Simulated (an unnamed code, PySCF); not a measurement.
# What PBE and B3LYP cost for C5H8

C5H8 (SMILES C=C=C(C)C) has 13 atoms, and is taken here as neutral and with spin multiplicity 1.

Neighbour distances: C–C 1.30 to 1.50 Å, C–H 1.09 to 1.10 Å. Single points, run with the unnamed code. Settings: def2-SVP (110 functions). Hardware for each run: 1 thread of an AMD EPYC 9R45 (Zen 5).

| Method | Energy (hartree) | Correlation energy (hartree) | HOMO–LUMO gap (eV) | Wall time | Notes |
| --- | --- | --- | --- | --- | --- |
| PBE | −194.87260 | – | 5.42 | 3.3 s |  |
| SVWN5 | −193.30071 | – | 5.31 | 2.2 s |  |
| r²SCAN | −195.01767 | – | 5.85 | 5.4 s |  |
| HF | −193.79943 | – | 14.21 | 1.8 s |  |
| B3LYP | −195.15191 | – | 7.21 | 3.9 s |  |
| PBE0 | −194.90466 | – | 7.64 | 3.9 s |  |
| ωB97M-V | −195.03240 | – | 12.01 | 26 s |  |
| B2PLYP | −194.91288 | – | – | 5.7 s | 5 frozen orbitals |
| MP2 | −194.47842 | −0.67899 | – | 2.2 s | 5 frozen orbitals |
| RPA@PBE | −194.88833 | −1.12388 | – | 6.0 s | 5 frozen orbitals |
| CCSD(T) | −194.56241 | −0.76298 | – | 17 s | 5 frozen orbitals |

With matching settings and hardware, B2PLYP took about 1.7 times as long as PBE, MP2 about 0.66 times and RPA@PBE about 1.8 times. A ratio under one can come from fewer iterations or a quieter host. No ratio to PBE is drawn for CCSD(T), since the runs differ in settings. MP2 gives 89 % of the correlation energy of CCSD(T).

Another geometry was used too. Neighbour distances: C–C 1.31 to 1.50 Å, C–H 1.10 Å. NMR calculations, computed with PySCF 2.14.0 (with in-house routines). Settings: pcSseg-2 (292 functions); density fitting. Each run used 1 thread of an Arm Neoverse V2.

| Method | Mean C shielding (ppm) | Mean H shielding (ppm) | HOMO–LUMO gap (eV) |
| --- | --- | --- | --- |
| PBE | 89.6 | 28.68 | 5.18 |
| B3LYP | 88.1 | 28.89 | 6.88 |

The CCSD(T)/def2-SVP run was launched with `dft run molecule.yaml --threads 1 --pin off --max-ram 3480MiB --events-out events.jsonl --progress --plain --runs-dir runs`.

Each time is the wall time of a single run on a host shared with other jobs, which makes it rough. The unnamed code was a development build of December 2026, and later builds may differ in speed. Unless noted, its times include a search for a lower state from other starts. The results hold for the settings shown, and need not be converged.
